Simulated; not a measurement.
# How long does CCSD(T) take for C3H6BN?

C3H6BN (SMILES C=C1CBN1) has 11 atoms, and is taken here as neutral and with spin multiplicity 1. A run at the CCSD(T)/def2-TZVPP level (239 basis functions) finished in 5.3 min, on 2 threads of an AMD EPYC 9B14. Every run below took under ten minutes.

Neighbour distances include: C–N 1.41 Å, C–C 1.33 to 1.52 Å, B–N 1.41 Å, B–C 1.60 Å. Single points, computed with an electronic-structure code. Each one ran with 2 threads of an AMD EPYC 9B14.

| Method | Basis | Energy (hartree) | Correlation energy (hartree) | HOMO–LUMO gap (eV) | Dipole (D) | Wall time | Notes |
| --- | --- | --- | --- | --- | --- | --- | --- |
| LDA | def2-TZVPP (239 functions) | −195.76557 | – | 4.42 | – | 1.3 s |  |
| revPBE-D4 | def2-TZVPP (239 functions) | −197.56163 | – | 4.48 | – | 2.2 s |  |
| B97M-V | def2-TZVPP (239 functions) | −197.59971 | – | 4.91 | – | 8.5 s |  |
| r²SCAN-D4 | def2-TZVPP (239 functions) | −197.47264 | – | 4.93 | 0.86 | 4.5 s | also forces |
| HSE06-D4 | def2-TZVPP (239 functions) | −197.34407 | – | 5.68 | – | 3.0 s |  |
| LC-ωPBE | def2-TZVPP (239 functions) | −197.45422 | – | 11.30 | – | 2.7 s |  |
| PBE0-D4 | def2-TZVPP (239 functions) | −197.35616 | – | 6.46 | – | 2.7 s |  |
| PBE-QIDH | def2-TZVPP (239 functions) | −197.31631 | – | – | – | 5.5 s | 5 frozen orbitals |
| MP2 | pcseg-2 (234 functions) | −197.06108 | −0.78046 | – | – | 3.0 s | 5 frozen orbitals |
| RPA@PBE | def2-TZVPP (239 functions) | −197.53939 | −1.29450 | – | – | 5.5 s | 5 frozen orbitals |
| CCSD(T) | def2-TZVPP (239 functions) | −197.15324 | −0.86059 | – | – | 5.3 min | 5 frozen orbitals |

At the same numerical settings on the same kind of machine, PBE-QIDH/def2-TZVPP took about 4.2 times as long as LDA/def2-TZVPP, RPA@PBE/def2-TZVPP about 4.2 times and CCSD(T)/def2-TZVPP about 250 times. No ratio to LDA/def2-TZVPP is drawn for r²SCAN-D4/def2-TZVPP or MP2/pcseg-2, since the runs differ in settings.

The CCSD(T)/def2-TZVPP run was launched with `dft run in.yaml --threads 2 --pin off --events-out ev --progress --plain --max-ram 4352MiB`.

Each time is the wall time of a single run on a shared host, where other jobs can slow it. The program was a development build of December 2026, and later builds may differ in speed. Unless noted, its times include a search for a lower state from other starts. The results hold for the settings shown, and need not be converged.
